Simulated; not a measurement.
# What PBE and CCSD(T) cost for CH3OS

CH3OS has 6 atoms, and is taken here with a charge of +1 and with spin multiplicity 1. A run at the CCSD(T)/def2-TZVPP level (146 basis functions) needed 10 s, on 2 threads of an AMD EPYC 7B13 (Zen 3).

Neighbour distances: S–O 1.71 Å, C–O 1.24 Å, S–H 1.35 Å, C–H 1.09 Å. Single points, computed with an electronic-structure code. Settings: def2-TZVPP (146 functions). Hardware for each run: 2 threads of an AMD EPYC 7B13 (Zen 3).

| Method | Energy (hartree) | Correlation energy (hartree) | HOMO–LUMO gap (eV) | Wall time | Notes |
| --- | --- | --- | --- | --- | --- |
| PBE-D4 | −512.72271 | – | – | 0.95 s |  |
| r²SCAN-D4 | −512.92671 | – | – | 1.8 s |  |
| B3LYP-D4 | −513.04233 | – | – | 1.2 s |  |
| PBE0-D4 | −512.74901 | – | 4.78 | 1.3 s |  |
| ωB97M-V | −512.95212 | – | – | 3.3 s |  |
| CCSD(T) | −512.33000 | −0.60470 | – | 10 s | 7 frozen orbitals |

On like hardware and at like settings, ωB97M-V took about 1.9 times as long as r²SCAN-D4, and CCSD(T) about 5.7 times.

The CCSD(T) run was launched with `dft run in.yaml --threads 2 --pin off --events-out ev --progress --plain --max-ram 4352MiB`.

Each time is the wall time of a single run on a shared host, where other jobs can slow it. The times of the program are those of a development build of December 2026. Unless noted, its times include a search for a lower state from other starts. The results hold for the settings shown, and need not be converged.
